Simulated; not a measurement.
# Timings for AlSi8PH16: PBE, CCSD(T) and more

AlSi8PH16 has 26 atoms, and is taken here as neutral and with spin multiplicity 1. A run at the CCSD(T)/def2-TZVP level (466 basis functions) finished in 43 s, on one NVIDIA H100 GPU and 2 threads of an AMD EPYC 7R13 (Zen 3), building on an earlier run. Every run below took under a minute.

Neighbour distances include: Si–P 2.31 Å, Si–Si 2.35 to 2.36 Å, Al–Si 2.48 to 2.49 Å, P–H 1.43 Å. Single points, computed with an electronic-structure code. Settings: no search from other starts. Each one ran with one NVIDIA H100 GPU and 2 threads of an AMD EPYC 7R13 (Zen 3).

| Method | Basis | Energy (hartree) | Correlation energy (hartree) | HOMO–LUMO gap (eV) | Dipole (D) | Wall time | Notes |
| --- | --- | --- | --- | --- | --- | --- | --- |
| PBE-D4 | def2-TZVP (466 functions) | −2908.02909 | – | 3.45 | 5.88 | 9.0 s | density fitting; started from an earlier run; also forces |
| r²SCAN-D4 | def2-TZVP (466 functions) | −2909.23713 | – | 3.79 | 6.17 | 8.0 s | density fitting; started from an earlier run; also forces |
| HF | 6-31G (162 functions) | −2902.93577 | – | 10.63 | – | 3.7 s |  |
| B3LYP-D4 | 6-31G (162 functions) | −2909.25275 | – | 5.05 | – | 5.5 s |  |
| PBE0-D4 | def2-TZVP (466 functions) | −2908.31617 | – | 5.13 | – | 10 s | density fitting; started from an earlier run |
| B2PLYP | def2-TZVP (466 functions) | −2908.21890 | – | – | – | 8.5 s | 50 frozen orbitals; density fitting; started from an earlier run |
| RPA@PBE | def2-TZVP (466 functions) | −2905.62250 | −2.24956 | – | – | 7.5 s | 50 frozen orbitals; started from an earlier run |
| CCSD(T) | def2-TZVP (466 functions) | −2904.94153 | −1.40139 | – | – | 43 s | 50 frozen orbitals; started from an earlier run |

No ratio to PBE-D4/def2-TZVP is drawn for the higher levels, because of different settings or a start from an earlier run.

The CCSD(T)/def2-TZVP run was launched with `dft run in.yaml --threads 2 --pin off --events-out ev --progress --plain --max-ram 32768MiB --backend cuda --devices 0, --max-vram 18GiB`.

Each time is the wall time of a single run on a shared host, where other jobs can slow it. Other jobs may have used the GPU too. The program was a development build of December 2026, and later builds may differ in speed. The results hold for the settings shown, and need not be converged.
